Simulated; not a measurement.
# Cu2Sn2: results and run times by method

Cu2Sn2 has 4 atoms, and is taken here as neutral and with spin multiplicity 1. A run at the PBE0-D4/def2-TZVP level (190 basis functions) needed 4.8 s, on 4 threads of an Arm Neoverse V1. Every run below took under ten seconds.

Neighbour distances: Sn–Sn 2.87 Å, Cu–Sn 2.62 Å, Cu–Cu 2.52 Å. Single points, run with an electronic-structure code. Settings: def2-TZVP (190 functions); no search from other starts; core potential. Each one ran with 4 threads of an Arm Neoverse V1.
- PBE-D4 (started from an earlier run): 2.4 s; energy −3709.29406 hartree, HOMO–LUMO gap 1.00 eV
- r²SCAN-D4 (started from an earlier run): 5.5 s; energy −3709.89419 hartree, HOMO–LUMO gap 1.16 eV
- PBE0-D4: 4.8 s; energy −3709.27905 hartree, HOMO–LUMO gap 2.37 eV

No ratio to PBE-D4 is drawn for r²SCAN-D4 or PBE0-D4, because of different settings or a start from an earlier run.

The PBE0-D4 run was launched with `dft run in.yaml --threads 4 --pin off --events-out ev --progress --plain --max-ram 4787MiB`.

Each time is the wall time of a single run on a shared host, where other jobs can slow it. The program was a development build of December 2026, and later builds may differ in speed. The results hold for the settings shown, and need not be converged.
